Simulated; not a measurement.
# Timings for BGeH2OBr: PBE and PBE0

BGeH2OBr (SMILES Br[B]1[O][GeH2]1) has 6 atoms, and is taken here as neutral and with spin multiplicity 1. A geometry optimisation at the PBE0-D4/def2-SVPD level (138 basis functions) finished in 1.7 min, on 1 thread of an Arm Neoverse V2. Every run below took under five minutes.

Neighbour distances at the start include: B–Br 1.90 Å, Ge–O 2.07 Å, B–Ge 2.02 Å, B–O 1.31 Å. Geometry optimisations, computed with an electronic-structure code. Settings: def2-SVPD (138 functions). Each one ran with 1 thread of an Arm Neoverse V2.
- PBE-D4: 21 s; energy −4751.03717 hartree, dipole 2.16 D
- PBE0-D4: 1.7 min; energy −4751.17636 hartree, dipole 2.35 D

No cost ratio is given, because of possibly different numbers of steps.

The PBE0-D4 run was launched with `dft run input.yaml --threads 1 --pin off --max-ram 2560MiB --backend cpu --events-out ev --progress --plain --runs-dir out`.

Each time is the wall time of a single run on a host shared with other jobs, which makes it rough. The times of the program are those of a development build of December 2026. Unless noted, its times include a search for a lower state from other starts. Results belong to these settings; their convergence is not shown here.
